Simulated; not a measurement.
# How long does HSE06 take for AgZn?

The system is a crystal of composition AgZn. A run at the HSE06 level (2 atoms, 8×8×8 k mesh) took 6.4 min, on 2 threads of an Arm Neoverse V1.

Starting cell: 2 atoms, space group Pm-3m, edges of 3.156 Å, angles of 90°, 15.72 Å³ per atom. Relaxations of cell and atoms, run with an electronic-structure code. Settings: no spin polarisation.
- PBE (plane waves to 420 eV with PAW; 14×14×14 mesh; also fields on a grid): 11 s on 1 thread of an Intel Xeon Platinum 8559C (Emerald Rapids); relaxed volume 16.12 Å³/atom, no gap
- r²SCAN (plane waves to 500 eV with PAW; 16×16×16 mesh): 45 s on 1 thread of an Arm Neoverse V2; relaxed volume 15.49 Å³/atom, no gap

No cost ratio is given, since the runs differ in hardware and settings.

Another cell: 2 atoms, space group Pm-3m, edges of 3.183 Å, angles of 90°, 16.12 Å³ per atom. Single points with forces and stress, computed with an electronic-structure code. Settings: plane waves to 420 eV with PAW; no spin polarisation. Hardware for each run: 2 threads of an Arm Neoverse V1.
- PBE (10×10×10 mesh): 1.2 s; no gap, pressure 0.0 GPa
- HSE06 (8×8×8 mesh; also bands on a path, DOS, populations and fields on a grid): 6.4 min; no gap, pressure −0.4 GPa

No ratio is drawn from the two times, since the runs differ in settings.

The HSE06 run was launched with `dft run input.yaml --threads 2 --pin off --max-ram 5120MiB --backend cpu --events-out ev --progress --plain --runs-dir out`.

Each time is the wall time of a single run on a shared host, where other jobs can slow it. The times of the program are those of a development build of December 2026. Results belong to these settings; their convergence is not shown here.
